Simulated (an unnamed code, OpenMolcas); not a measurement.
C2H6BFO at 12 levels of theory: results, times and hardware

C2H6BFO (SMILES COB(C)F) has 11 atoms, and is taken here as neutral and with spin multiplicity 3, which need not be its ground state. A run at the CCSD(T)/def2-SVP level (100 basis functions) finished in 2.1 min in the unnamed code, on 1 thread of an AMD EPYC 9R45 (Zen 5).

Neighbour distances include: C–O 1.41 Å, B–F 1.33 Å, B–O 1.35 Å, B–C 1.57 Å. Single points, computed with the unnamed code. Settings: def2-SVP (100 functions); unrestricted. Each run used 1 thread of an AMD EPYC 9R45 (Zen 5).

Method   Energy (hartree)  Correlation energy (hartree)  Wall time  Notes
BLYP     −279.28318        –                             14 s
SVWN5    −277.16922        –                             8.1 s
r²SCAN   −279.21687        –                             20 s
HF       −277.83257        –                             11 s
B3LYP    −279.36554        –                             16 s
PBE0     −279.04903        –                             17 s
ωB97M-V  −279.22711        –                             3.9 min
B2PLYP   −279.06916        –                             16 s       5 frozen orbitals
MP2      −278.52649        −0.69392                      9.9 s      5 frozen orbitals
RPA@PBE  −278.95588        −1.21403                      22 s       5 frozen orbitals
CCSD(T)  −278.60346        −0.77089                      2.1 min    5 frozen orbitals

No ratio to BLYP is drawn for the higher levels, because of different settings or searches for a lower state. MP2 gives 90 % of the correlation energy of CCSD(T).

The geometry is the same as above. Single points, computed with OpenMolcas 26.06. Settings: def2-SVP (100 functions); unrestricted. Each one ran with 1 thread of an AMD EPYC 7R43 (Zen 3).

Method  Energy (hartree)  Dipole (D)
PBE     −279.04232        3.58
r²SCAN  −279.21686        3.85
HF      −277.80476        5.14
PBE0    −279.04903        4.03

The CCSD(T) run was launched with:
    dft run in.yaml --threads 1 --pin off --max-ram 3480MiB --events-out events.jsonl --progress --plain --runs-dir runs

Each time is the wall time of a single run on a shared host, where other jobs can slow it. The unnamed code was a development build of December 2026, and later builds may differ in speed. Unless noted, its times include a search for a lower state from other starts. Results belong to these settings; their convergence is not shown here.
